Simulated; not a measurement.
CH7GaOSi at 12 levels of theory: results, times and hardware

CH7GaOSi has 11 atoms, and is taken here as neutral and with spin multiplicity 1. A run at the CCSD(T)/def2-TZVPP level (250 basis functions) needed 86 s, on 8 threads of an Arm Neoverse V2. Every run below took under five minutes.

Neighbour distances include: Ga–Si 2.42 Å, Ga–O 1.80 Å, Ga–C 1.96 Å, Si–H 1.49 Å. The geometry need not be a minimum. Single points, run with an electronic-structure code. Each run used 8 threads of an Arm Neoverse V2.

Method     Basis                       Energy (hartree)  Correlation energy (hartree)  HOMO–LUMO gap (eV)  Wall time  Notes
BLYP-D4    def2-TZVPP (250 functions)  −2332.02172       –                             –                   1.1 s
PBE-D4     def2-TZVPP (250 functions)  −2331.40255       –                             –                   1.1 s
B97M-V     def2-TZVPP (250 functions)  −2331.51521       –                             –                   4.8 s
r²SCAN-D4  def2-TZVPP (250 functions)  −2331.88311       –                             –                   2.4 s
HF         STO-3G (44 functions)       −2301.82992       –                             –                   0.15 s
B3LYP-D4   def2-TZVPP (250 functions)  −2332.07488       –                             –                   1.5 s
PBE0-D4    def2-TZVPP (250 functions)  −2331.47886       –                             6.17                1.7 s
ωB97M-V    def2-TZVPP (250 functions)  −2331.79502       –                             –                   4.6 s
PBE-QIDH   def2-TZVPP (250 functions)  −2331.03605       –                             –                   2.9 s      16 frozen orbitals
MP2        def2-QZVPP (483 functions)  −2330.20733       −1.07153                      –                   11 s       16 frozen orbitals
RPA@PBE    def2-TZVPP (250 functions)  −2330.30818       −1.29711                      –                   3.8 s      16 frozen orbitals
CCSD(T)    def2-TZVPP (250 functions)  −2329.93031       −0.84943                      –                   86 s       16 frozen orbitals

With matching settings and hardware, PBE-QIDH/def2-TZVPP took about 2.6 times as long as PBE-D4/def2-TZVPP, RPA@PBE/def2-TZVPP about 3.5 times and CCSD(T)/def2-TZVPP about 78 times. No ratio to PBE-D4/def2-TZVPP is drawn for MP2/def2-QZVPP, since the runs differ in settings.

The CCSD(T)/def2-TZVPP run was launched with:
    dft run in.yaml --threads 8 --pin off --events-out ev --progress --plain --max-ram 19148MiB

Each time is the wall time of a single run on a shared host, where other jobs can slow it. The times of the program are those of a development build of December 2026. Unless noted, its times include a search for a lower state from other starts. Results belong to these settings; their convergence is not shown here.
